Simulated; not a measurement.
# How long does CCSD(T) take for C6H6FN?

C6H6FN (SMILES C=Cc1c[nH]c(F)c1) has 14 atoms, and is taken here as neutral and with spin multiplicity 1. A run at the CCSD(T)/def2-SVP level (142 basis functions) took 77 s, on 2 threads of an Arm Neoverse V1.

Neighbour distances include: C–F 1.32 Å, C–N 1.36 to 1.37 Å, C–C 1.34 to 1.45 Å, N–H 1.01 Å. Single points, computed with an electronic-structure code. Each run used 2 threads of an Arm Neoverse V1.

| Method | Basis | Energy (hartree) | Correlation energy (hartree) | Wall time | Notes |
| --- | --- | --- | --- | --- | --- |
| MP2 | def2-TZVPP (332 functions) | −386.09143 | −1.39809 | 23 s | 8 frozen orbitals |
| CCSD(T) | def2-SVP (142 functions) | −385.47241 | −1.21805 | 77 s | 8 frozen orbitals |

No ratio is drawn from the two times, since the runs differ in settings.

Another geometry was used too. Neighbour distances include: C–F 1.34 Å, C–N 1.36 Å, C–C 1.33 to 1.45 Å, N–H 1.01 Å. Single point, run with an electronic-structure code. Settings: def2-SVP (142 functions); no search from other starts. r²SCAN-D4 took 3.9 s on 2 threads of an Arm Neoverse V1. Result: energy −386.30821 hartree, HOMO–LUMO gap 3.98 eV.

The CCSD(T)/def2-SVP run was launched with `dft run input.yaml --threads 2 --pin off --max-ram 5220MiB --events-out events.jsonl --progress --plain --runs-dir runs`.

Times are wall-clock times, each measured once on a shared host, where other jobs can slow it. The times of the program are those of a development build of December 2026. Unless noted, its times include a search for a lower state from other starts. Results belong to these settings; their convergence is not shown here.
